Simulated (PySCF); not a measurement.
# C5H10S: results and run times by method

C5H10S (SMILES C=CCC(C)S) has 16 atoms, and is taken here as neutral and with spin multiplicity 1. A TDDFT calculation at the PBE0/def2-SVPD level (207 basis functions) finished in 31 s in PySCF, on 1 thread of an Arm Neoverse V1.

Neighbour distances: C–S 1.84 Å, C–C 1.32 to 1.54 Å, S–H 1.33 Å, C–H 1.08 to 1.09 Å. TDDFT calculations with polarisability, computed with PySCF 2.14.0 (with in-house routines). Settings: density fitting. Each run used 1 thread of an Arm Neoverse V1.

| Method | Basis | Lowest singlet excitation (eV) | HOMO–LUMO gap (eV) | Wall time | Notes |
| --- | --- | --- | --- | --- | --- |
| PBE0 | def2-SVPD (207 functions) | 5.45 | 6.61 | 31 s | 6 singlets and 2 triplets; also fields on a grid |
| WP04 | def2-TZVP (252 functions) | 5.22 | 5.72 | 37 s | 6 singlets and 2 triplets |

No ratio is drawn from the two times, since the runs differ in settings.

Each time is the wall time of a single run on a shared host, where other jobs can slow it. The results hold for the settings shown, and need not be converged.
